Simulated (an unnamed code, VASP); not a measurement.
# What r²SCAN cost for Tl3As3Te

The system is a crystal of composition Tl3As3Te. A relaxation of cell and atoms at the r²SCAN+rVV10 level (7 atoms, 4×4×4 k mesh) took 17 min in VASP, with 1 MPI rank on an Intel Xeon.

Starting cell: 7 atoms, space group Pm-3m, edges of 5.867 Å, angles of 90°, 28.85 Å³ per atom. Relaxation of cell and atoms, run with VASP 6.6.1. Settings: plane waves to 550 eV with PAW (As, Te, Tl_d); a 4×4×4 k mesh; no spin polarisation. r²SCAN+rVV10 took 17 min with 1 MPI rank on an Intel Xeon. Result: relaxed volume 29.39 Å³/atom, no gap.

The time of r²SCAN+rVV10 includes a first relaxation with PBE, which took 2.2 min.

Starting cell: 7 atoms, space group P1, edges of 5.903, 5.930 and 5.825 Å, angles of 89.5°, 90.6° and 90.2°, 29.13 Å³ per atom. Relaxation of cell and atoms, computed with the unnamed code. Settings: plane waves to 420 eV with PAW; a 4×4×4 k mesh; no spin polarisation; PBEsol. Result: relaxed volume 29.88 Å³/atom, gap 0.23 eV.

Each step of the r²SCAN+rVV10 run was launched with `mpirun -np 1 vasp_std > vasp.out`.

Each time is the wall time of a single run on a shared host, where other jobs can slow it. Gaps are read on the k mesh, which can miss the band edges. The results hold for the settings shown, and need not be converged.
